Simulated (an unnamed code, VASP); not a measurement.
# What PBE and HSE06 cost for PdTeSe

The system is a crystal of composition PdTeSe. A run at the HSE06 level (3 atoms, 6×6×4 k mesh) needed 1.7 min in the unnamed code, on one NVIDIA H100 GPU and 2 threads of an AMD EPYC 7R13 (Zen 3).

Cell: 3 atoms, space group P3m1, edges of 3.927, 3.927 and 5.029 Å, angles of 90°, 90° and 120°, 22.39 Å³ per atom. Single points with forces and stress, computed with the unnamed code. Settings: no spin polarisation.
- PBE (plane waves to 420 eV with PAW; 6×6×4 mesh): 4.3 s on 1 thread of an Arm Neoverse V1; no gap, pressure 1.6 GPa, largest force 0.132 eV/Å
- r²SCAN (plane waves to 500 eV with PAW; 5×5×3 mesh): 1.9 s on 2 threads of an Intel Xeon 6975P-C (Granite Rapids); no gap, pressure 0.2 GPa, largest force 0.056 eV/Å
- HSE06 (plane waves to 420 eV with PAW; 6×6×4 mesh; also bands on a path): 1.7 min on one NVIDIA H100 GPU and 2 threads of an AMD EPYC 7R13 (Zen 3); no gap, pressure −1.9 GPa, largest force 0.217 eV/Å
- PBE0 (plane waves to 420 eV with PAW; 6×6×4 mesh): 39 s on one NVIDIA H100 GPU and 2 threads of an AMD EPYC 7R13 (Zen 3); no gap, pressure −2.0 GPa, largest force 0.257 eV/Å

No ratio to PBE is drawn for r²SCAN, HSE06 or PBE0, since the runs differ in hardware and settings.

The starting cell is the same as above. Relaxations of cell and atoms, run with VASP 6.6.1. Settings: a 12×12×8 k mesh; no spin polarisation. Hardware for each run: 1 MPI rank on an AMD EPYC (Zen 5).
- PBEsol (plane waves to 500 eV with PAW (Pd, Se, Te)): relaxed volume 21.37 Å³/atom, no gap
- r²SCAN (plane waves to 550 eV with PAW (Pd, Se, Te)): relaxed volume 22.48 Å³/atom, no gap

No cost ratio is given, since the runs differ in settings.

Each step of the r²SCAN (VASP) run was launched with `mpirun -np 1 vasp_std > vasp.out`.

Each time is the wall time of a single run on a host shared with other jobs, which makes it rough. Other jobs may have used the GPU too. The times of the unnamed code are those of a development build of December 2026. Results belong to these settings; their convergence is not shown here.
